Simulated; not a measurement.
# What PBE and CCSD(T) cost for SiNH4S

SiNH4S (SMILES N[SiH2][S-]) has 7 atoms, and is taken here with a charge of −1 and with spin multiplicity 1. A run at the CCSD(T)/def2-TZVPPD level (204 basis functions) finished in 55 s, on 2 threads of an Arm Neoverse V1.

Neighbour distances: Si–S 2.04 Å, Si–N 1.78 Å, Si–H 1.51 Å, N–H 1.02 Å. Single points, computed with an electronic-structure code. Settings: def2-TZVPPD (204 functions). Each run used 2 threads of an Arm Neoverse V1.

| Method | Energy (hartree) | Correlation energy (hartree) | HOMO–LUMO gap (eV) | Wall time | Notes |
| --- | --- | --- | --- | --- | --- |
| PBE-D4 | −744.61941 | – | – | 2.4 s |  |
| r²SCAN-D4 | −744.92307 | – | – | 4.8 s |  |
| B3LYP-D4 | −745.05981 | – | – | 3.3 s |  |
| PBE0-D4 | −744.68354 | – | 4.86 | 3.2 s |  |
| ωB97M-V | −744.93725 | – | – | 12 s |  |
| CCSD(T) | −743.98158 | −0.59513 | – | 55 s | 11 frozen orbitals |

With matching settings and hardware, r²SCAN-D4 took about 2.0 times as long as PBE-D4, ωB97M-V about 4.8 times and CCSD(T) about 23 times.

The CCSD(T) run was launched with `dft run in.yaml --threads 2 --pin off --events-out ev --progress --plain --max-ram 4352MiB`.

Each time is the wall time of a single run on a host shared with other jobs, which makes it rough. The program was a development build of December 2026, and later builds may differ in speed. Unless noted, its times include a search for a lower state from other starts. The results hold for the settings shown, and need not be converged.
